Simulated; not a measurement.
# C5H5F: results and run times by method

C5H5F (SMILES C#CC1CC1F) has 11 atoms, and is taken here as neutral and with spin multiplicity 3, which need not be its ground state. A run at the PBE0/def2-SVPD level (163 basis functions) took 52 s, on 2 threads of an Arm Neoverse N1. Every run below took under a minute.

Neighbour distances: C–F 1.35 Å, C–C 1.21 to 1.52 Å, C–H 1.07 to 1.10 Å. Single point, run with an electronic-structure code. Settings: def2-SVPD (163 functions); unrestricted. PBE0 took 52 s on 2 threads of an Arm Neoverse N1. Result: energy −292.54721 hartree.

Another geometry was used too. Neighbour distances: C–F 1.36 Å, C–C 1.20 to 1.51 Å, C–H 1.05 to 1.08 Å. Single point, computed with an electronic-structure code. Settings: def2-SVP (109 functions); unrestricted; no search from other starts. r²SCAN-D4 took 12 s on 2 threads of an Arm Neoverse N1. Result: energy −292.68970 hartree.

The PBE0/def2-SVPD run was launched with `dft run input.yaml --threads 2 --pin off --max-ram 5220MiB --events-out events.jsonl --progress --plain --runs-dir runs`.

Each time is the wall time of a single run on a shared host, where other jobs can slow it. The program was a development build of December 2026, and later builds may differ in speed. Unless noted, its times include a search for a lower state from other starts. Results belong to these settings; their convergence is not shown here.
